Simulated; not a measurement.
# Hg4Te4 at 3 levels of theory: results, times and hardware

Hg4Te4 has 8 atoms, and is taken here as neutral and with spin multiplicity 3, which need not be its ground state. A run at the PBE0-D4/def2-SVP level (232 basis functions) took 2.2 min, on 4 threads of an Arm Neoverse V2.

Neighbour distances: Hg–Te 2.92 Å. Single points, run with an electronic-structure code. Settings: def2-SVP (232 functions); unrestricted; no search from other starts; core potential. Hardware for each run: 4 threads of an Arm Neoverse V2.

| Method | Energy (hartree) | Wall time | Notes |
| --- | --- | --- | --- |
| PBE-D4 | −1686.30833 | 67 s | started from an earlier run |
| r²SCAN-D4 | −1686.85171 | 2.3 min | started from an earlier run |
| PBE0-D4 | −1686.19938 | 2.2 min |  |

No ratio to PBE-D4 is drawn for r²SCAN-D4 or PBE0-D4, because of different settings or a start from an earlier run.

The PBE0-D4 run was launched with `dft run in.yaml --threads 4 --pin off --events-out ev --progress --plain --max-ram 6963MiB`.

Each time is the wall time of a single run on a host shared with other jobs, which makes it rough. The program was a development build of December 2026, and later builds may differ in speed. Results belong to these settings; their convergence is not shown here.
